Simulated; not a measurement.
# What PBE and HSE06 cost for VCu3Te2Se2

The system is a crystal of composition VCu3Te2Se2. A run at the HSE06 level (8 atoms, 4×4×4 k mesh) needed 5.6 min, on 4 threads of an Intel Xeon 6975P-C (Granite Rapids). Every run below took under ten minutes.

Cell: 8 atoms, space group Cmm2, edges of 5.755, 5.755 and 5.734 Å, angles of 90°, 90° and 91.9°, 23.73 Å³ per atom. Single points with forces, stress and bands on a path, run with an electronic-structure code. Settings: a 4×4×4 k mesh; no spin polarisation. Each run used 4 threads of an Intel Xeon 6975P-C (Granite Rapids).

| Method | Basis | Gap (eV) | Pressure (GPa) | Largest force (eV/Å) | Wall time | Notes |
| --- | --- | --- | --- | --- | --- | --- |
| PBE | PAW, 420 eV | 0.55 | 1.7 | 0.289 | 22 s | also fields on a grid |
| r²SCAN | PAW, 500 eV | 0.70 | 0.0 | 0.003 | 20 s |  |
| HSE06 | PAW, 420 eV | 1.25 | 0.3 | 0.365 | 5.6 min |  |
| PBE0 | PAW, 420 eV | 1.91 | 0.2 | 0.382 | 5.4 min |  |

No ratio to PBE is drawn for r²SCAN, HSE06 or PBE0, since the runs differ in settings. From PBE to HSE06 the gap goes from 0.55 to 1.25 eV.

Starting cell: 8 atoms, space group Cmm2, edges of 5.804, 5.804 and 5.790 Å, angles of 90°, 90° and 92.1°, 24.37 Å³ per atom. Relaxation of cell and atoms, computed with an electronic-structure code. Further output: fields on a grid. Settings: plane waves to 500 eV with PAW; a 4×4×4 k mesh; no spin polarisation. r²SCAN took 67 s on 4 threads of an Intel Xeon 6975P-C (Granite Rapids). Result: relaxed volume 23.73 Å³/atom, gap 0.70 eV.

The HSE06 run was launched with `dft run input.yaml --threads 4 --pin off --max-ram 5529MiB --backend cpu --events-out ev --progress --plain --runs-dir out`.

Each time is the wall time of a single run on a shared host, where other jobs can slow it. The program was a development build of December 2026, and later builds may differ in speed. Gaps are read on the k mesh, which can miss the band edges. Results belong to these settings; their convergence is not shown here.
